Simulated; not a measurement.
# C2H7NOSi at 2 levels of theory: results, times and hardware

C2H7NOSi (SMILES OCC=N[SiH3]) has 12 atoms, and is taken here as neutral and with spin multiplicity 1. A geometry optimisation at the PBE0-D4/STO-3G level (36 basis functions) took 58 s, on 1 thread of an Intel Xeon Platinum 8375C (Ice Lake).

Neighbour distances at the start include: Si–N 1.77 Å, C–O 1.35 Å, C–N 1.24 Å, C–C 1.52 Å. Geometry optimisations, computed with an electronic-structure code.
- revPBE (6-31G*, 93 functions): 25 s on 2 threads of an Intel Xeon 6975P-C (Granite Rapids); energy −499.71569 hartree, dipole 0.66 D
- PBE0-D4 (STO-3G, 36 functions): 58 s on 1 thread of an Intel Xeon Platinum 8375C (Ice Lake); energy −493.45212 hartree, dipole 1.51 D

No cost ratio is given, since the runs differ in hardware and settings.

The PBE0-D4/STO-3G run was launched with `dft run input.yaml --threads 1 --pin off --max-ram 2048MiB --backend cpu --events-out ev --progress --plain --runs-dir out`.

Each time is the wall time of a single run on a shared host, where other jobs can slow it. The times of the program are those of a development build of December 2026. Unless noted, its times include a search for a lower state from other starts. Results belong to these settings; their convergence is not shown here.
